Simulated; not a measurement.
# Timings for C3H5BClF: r²SCAN, CCSD(T) and more

C3H5BClF (SMILES BCC(F)=CCl) has 11 atoms, and is taken here as neutral and with spin multiplicity 1. A run at the CCSD(T)/def2-SVP level (113 basis functions) took 13 s, on 2 threads of an Intel Xeon at 2.7 GHz.

Neighbour distances include: C–Cl 1.73 Å, C–F 1.35 Å, C–C 1.34 to 1.48 Å, B–C 1.57 Å. Single points, computed with an electronic-structure code. Hardware for each run: 2 threads of an Intel Xeon at 2.7 GHz.
- MP2 (def2-TZVPP, 267 functions; 10 frozen orbitals): 9.0 s; energy −701.21679 hartree, correlation energy −1.02111 hartree
- CCSD(T) (def2-SVP, 113 functions; 10 frozen orbitals): 13 s; energy −700.63394 hartree, correlation energy −0.87851 hartree

No cost ratio is given, since the runs differ in settings.

Another geometry was used too. Neighbour distances include: C–Cl 1.72 Å, C–F 1.36 Å, C–C 1.33 to 1.49 Å, B–C 1.58 Å. Single point, computed with an electronic-structure code. Settings: def2-SVP (113 functions); no search from other starts. r²SCAN-D4 took 1.8 s on 2 threads of an Intel Xeon at 2.7 GHz. Result: energy −701.67542 hartree.

The CCSD(T)/def2-SVP run was launched with `dft run input.yaml --threads 2 --pin off --max-ram 4350MiB --events-out events.jsonl --progress --plain --runs-dir runs`.

Times are wall-clock times, each measured once on a host shared with other jobs, which makes it rough. The program was a development build of December 2026, and later builds may differ in speed. Unless noted, its times include a search for a lower state from other starts. Results belong to these settings; their convergence is not shown here.
